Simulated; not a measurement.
# Timings for C18H26Ge3: PBE and PBE0

C18H26Ge3 (SMILES [CH3][Ge]1([CH3])[CH]=CC=[C]1[C]1=CC=[C]([C]2=CC=[CH][Ge]2([CH3])[CH3])[Ge]1([CH3])[CH3]) has 47 atoms, and is taken here as neutral and with spin multiplicity 3, which need not be its ground state. A run at the PBE0-D4/def2-TZVP level (858 basis functions) took 17 s, on one NVIDIA H100 GPU and 2 threads of an AMD EPYC 7R13 (Zen 3). Every run below took under a minute.

Neighbour distances: Ge–C 1.96 to 1.99 Å, C–C 1.37 to 1.46 Å, C–H 1.10 to 1.11 Å. Single points, computed with an electronic-structure code. Settings: def2-TZVP (858 functions); unrestricted; no search from other starts; density fitting. Each one ran with one NVIDIA H100 GPU and 2 threads of an AMD EPYC 7R13 (Zen 3).

| Method | Energy (hartree) | Wall time | Notes |
| --- | --- | --- | --- |
| PBE-D4 | −6930.92281 | 11 s | started from an earlier run |
| PBE0-D4 | −6931.16204 | 17 s |  |

No ratio is drawn from the two times, since the runs differ in settings.

The PBE0-D4 run was launched with `dft run in.yaml --threads 2 --pin off --events-out ev --progress --plain --max-ram 32768MiB --backend cuda --devices 0, --max-vram 18GiB`.

Each time is the wall time of a single run on a host shared with other jobs, which makes it rough. Other jobs may have used the GPU too. The program was a development build of December 2026, and later builds may differ in speed. The results hold for the settings shown, and need not be converged.
